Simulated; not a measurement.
# Timings for CH4OSeSi: PBE, CCSD(T) and more

CH4OSeSi (SMILES [SeH]C1O[SiH2]1) has 8 atoms, and is taken here as neutral and with spin multiplicity 1. A run at the CCSD(T)/def2-TZVPP level (208 basis functions) finished in 76 s, on 4 threads of an Arm Neoverse V2. Every run below took under five minutes.

Neighbour distances include: C–Se 1.93 Å, Si–O 1.66 Å, Si–C 1.80 Å, C–O 1.47 Å. Single points, computed with an electronic-structure code. Hardware for each run: 4 threads of an Arm Neoverse V2.

| Method | Basis | Energy (hartree) | Correlation energy (hartree) | HOMO–LUMO gap (eV) | Dipole (D) | Wall time | Notes |
| --- | --- | --- | --- | --- | --- | --- | --- |
| PBE-D4 | def2-TZVPP (208 functions) | −2806.17637 | – | 3.73 | 2.20 | 1.9 s | also forces |
| r²SCAN-D4 | def2-TZVPP (208 functions) | −2806.71426 | – | 4.21 | 2.37 | 3.9 s | also forces |
| PBE0-D4 | def2-TZVPP (208 functions) | −2806.28014 | – | 5.67 | – | 2.2 s |  |
| ωB97M-V | def2-TZVPP (208 functions) | −2806.61111 | – | 9.61 | 2.52 | 8.5 s | also forces |
| ωB97X-V | def2-TZVPP (208 functions) | −2806.50516 | – | 9.99 | – | 6.0 s |  |
| B2PLYP | def2-TZVPP (208 functions) | −2806.22538 | – | – | – | 4.1 s | 16 frozen orbitals |
| MP2 | def2-QZVPP (393 functions) | −2805.05836 | −1.13954 | – | – | 14 s | 16 frozen orbitals |
| CCSD(T) | def2-TZVPP (208 functions) | −2804.71404 | −0.85759 | – | – | 76 s | 16 frozen orbitals |

With matching settings and hardware, r²SCAN-D4/def2-TZVPP took about 2.1 times as long as PBE-D4/def2-TZVPP, and ωB97M-V/def2-TZVPP about 4.6 times. No ratio to PBE-D4/def2-TZVPP is drawn for the other higher levels, since the runs differ in settings.

The CCSD(T)/def2-TZVPP run was launched with `dft run in.yaml --threads 4 --pin off --events-out ev --progress --plain --max-ram 10444MiB`.

Each time is the wall time of a single run on a host shared with other jobs, which makes it rough. The times of the program are those of a development build of December 2026. Unless noted, its times include a search for a lower state from other starts. The results hold for the settings shown, and need not be converged.
